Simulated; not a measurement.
What PBE and B2PLYP cost for TiN2H4Cl2

TiN2H4Cl2 has 9 atoms, and is taken here with a charge of −1 and with spin multiplicity 2. A run at the B2PLYP/def2-mTZVP level (127 basis functions) needed 23 s, on 4 threads of an Arm Neoverse V1. Every run below took under a minute.

Neighbour distances: Ti–Cl 2.22 Å, Ti–N 1.85 Å, N–H 1.02 Å. Single points, computed with an electronic-structure code. Settings: unrestricted; no search from other starts. Each run used 4 threads of an Arm Neoverse V1.

Method      Basis                       Energy (hartree)  Wall time  Notes
PBE-D4      def2-TZVPD (250 functions)  −1881.38441       22 s       started from an earlier run
PBE0-D4     def2-TZVPD (250 functions)  −1881.47761       35 s
r²SCANh-D4  def2-TZVPD (250 functions)  −1881.93730       53 s       started from an earlier run
B2PLYP      def2-mTZVP (127 functions)  −1881.45964       23 s       17 frozen orbitals; also forces

No ratio to PBE-D4/def2-TZVPD is drawn for PBE0-D4/def2-TZVPD, r²SCANh-D4/def2-TZVPD or B2PLYP/def2-mTZVP, because of different settings or a start from an earlier run. The highest filled level lies above zero in at least one run, where the extra charge is then held only by the finite basis.

The B2PLYP/def2-mTZVP run was launched with:
    dft run in.yaml --threads 4 --pin off --events-out ev --progress --plain --max-ram 4787MiB

Times are wall-clock times, each measured once on a host shared with other jobs, which makes it rough. The times of the program are those of a development build of December 2026. Results belong to these settings; their convergence is not shown here.
